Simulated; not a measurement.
# How long does HSE06 take for Mg7Ga16O32?

The system is a supercell of composition Mg7Ga16O32. A relaxation of the atoms at the HSE06 level (55 atoms, 1×1×1 shifted k mesh) finished in 35 s, on one NVIDIA GB200 GPU and 8 threads of an Arm Neoverse V2.

Starting cell: 55 atoms, edges of 8.360 Å, angles of 90°, 10.62 Å³ per atom. Relaxation of the atoms, computed with an electronic-structure code. Further output: populations and analysis of states. Settings: plane waves to 420 eV with PAW; a 1×1×1 shifted k mesh; spin-polarised; symmetry off. HSE06 took 35 s on one NVIDIA GB200 GPU and 8 threads of an Arm Neoverse V2. Result: gap 0.87 eV, net moment 2.00 μB.

At one k point in this cell, the results of HSE06 may be off.

Starting cell: 55 atoms, edges of 8.360 Å, angles of 90°, 10.62 Å³ per atom. Its atoms' positions may differ from those above. Relaxation of the atoms, computed with an electronic-structure code. Further output: populations. Settings: plane waves to 420 eV with PAW; a 1×1×1 shifted k mesh; spin-polarised; symmetry off. PBEsol took 4.8 s on one NVIDIA GB200 GPU and 8 threads of an Arm Neoverse V2. Result: gap 0.03 eV, net moment 2.00 μB.

The HSE06 run was launched with `dft run in.yaml --threads 8 --pin off --max-ram 118750MiB --runs-dir r --events-out ev --progress --plain --backend cuda --devices 0, --max-vram 170GiB`.

Times are wall-clock times, each measured once on a shared host, where other jobs can slow it. Other jobs may have used the GPU too. The times of the program are those of a development build of December 2026. With spin, its times can include a search for a lower state. Gaps lie between the cell's highest filled and lowest empty level on the k mesh. The 1×1×1 mesh is coarse, and a denser one would cost more. Results belong to these settings; their convergence is not shown here.
